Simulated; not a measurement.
# The cost of calculations on Pt3H2

Pt3H2 has 5 atoms, and is taken here with a charge of +1 and with spin multiplicity 4, which need not be its ground state. A run at the RPA@PBE/def2-TZVP level (132 basis functions) took 7.0 s, on 2 threads of an Intel Xeon 6975P-C (Granite Rapids), building on an earlier run. Every run below took under a minute.

Neighbour distances: Pt–Pt 2.46 to 2.59 Å, Pt–H 1.52 to 1.55 Å. Single points, run with an electronic-structure code. Settings: def2-TZVP (132 functions); unrestricted; no search from other starts; core potential; started from an earlier run. Each one ran with 2 threads of an Intel Xeon 6975P-C (Granite Rapids).

| Method | Energy (hartree) | Correlation energy (hartree) | Wall time | Notes |
| --- | --- | --- | --- | --- |
| BLYP-D4 | −358.92122 | – | 5.5 s |  |
| PBE-D4 | −359.08902 | – | 4.9 s |  |
| B97M-V | −358.88514 | – | 27 s |  |
| r²SCAN-D4 | −359.10385 | – | 8.5 s |  |
| PBE0-D4 | −358.90391 | – | 9.5 s |  |
| r²SCAN0-D4 | −358.88869 | – | 23 s |  |
| ωB97M-V | −358.61811 | – | 53 s |  |
| MP2 | −357.42914 | −1.29455 | 7.0 s | no frozen orbitals |
| RPA@PBE | −357.77706 | −1.76541 | 7.0 s | no frozen orbitals |

No ratio to PBE-D4 is drawn for the higher levels, because of a start from an earlier run. ⟨S²⟩ of the unrestricted determinant reaches 3.96, against 3.75 for a pure spin state.

The RPA@PBE run was launched with `dft run in.yaml --threads 2 --pin off --events-out ev --progress --plain --max-ram 4352MiB`.

Times are wall-clock times, each measured once on a shared host, where other jobs can slow it. The program was a development build of December 2026, and later builds may differ in speed. The results hold for the settings shown, and need not be converged.
